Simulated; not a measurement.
C4F10 at 11 levels of theory: results, times and hardware

C4F10 (SMILES FC(F)(F)C(F)(F)C(F)(F)C(F)(F)F) has 14 atoms, and is taken here as neutral and with spin multiplicity 1. A run at the CCSD(T)/def2-TZVPP level (434 basis functions) finished in 2.1 min, on one NVIDIA H100 GPU and 4 threads of an AMD EPYC 7R13 (Zen 3). Every run below took under five minutes.

Neighbour distances: C–F 1.32 to 1.34 Å, C–C 1.55 to 1.56 Å. Single points, run with an electronic-structure code. Each one ran with one NVIDIA H100 GPU and 4 threads of an AMD EPYC 7R13 (Zen 3).

Method     Basis                       Energy (hartree)  Correlation energy (hartree)  HOMO–LUMO gap (eV)  Dipole (D)  Wall time  Notes
LDA        def2-TZVPP (434 functions)  −1143.73890       –                             8.13                –           7.5 s
revPBE-D4  def2-TZVPP (434 functions)  −1151.01221       –                             8.34                –           6.5 s
B97M-V     def2-TZVPP (434 functions)  −1151.01555       –                             9.34                –           8.0 s
r²SCAN-D4  def2-TZVPP (434 functions)  −1150.89510       –                             9.05                0.23        6.5 s      also forces
BHLYP-D4   def2-TZVPP (434 functions)  −1150.92382       –                             14.50               –           8.0 s
HSE06-D4   def2-TZVPP (434 functions)  −1150.21636       –                             10.54               –           7.0 s
PBE0-D4    def2-TZVPP (434 functions)  −1150.26337       –                             11.34               –           7.5 s
PBE-QIDH   def2-TZVPP (434 functions)  −1150.10874       –                             –                   –           11 s       14 frozen orbitals
MP2        def2-QZVPP (798 functions)  −1149.78008       −3.37025                      –                   –           15 s       14 frozen orbitals
RPA@PBE    def2-TZVPP (434 functions)  −1150.76998       −4.59419                      –                   –           6.0 s      14 frozen orbitals
CCSD(T)    def2-TZVPP (434 functions)  −1149.55921       −3.19774                      –                   –           2.1 min    14 frozen orbitals

No ratio to LDA/def2-TZVPP is drawn for the higher levels, because of different settings or a GPU on a shared host.

The CCSD(T)/def2-TZVPP run was launched with:
    dft run in.yaml --threads 4 --pin off --events-out ev --progress --plain --max-ram 66560MiB --backend cuda --devices 0, --max-vram 37GiB

Each time is the wall time of a single run on a shared host, where other jobs can slow it. Other jobs may have used the GPU too. The times of the program are those of a development build of December 2026. Unless noted, its times include a search for a lower state from other starts. The results hold for the settings shown, and need not be converged.
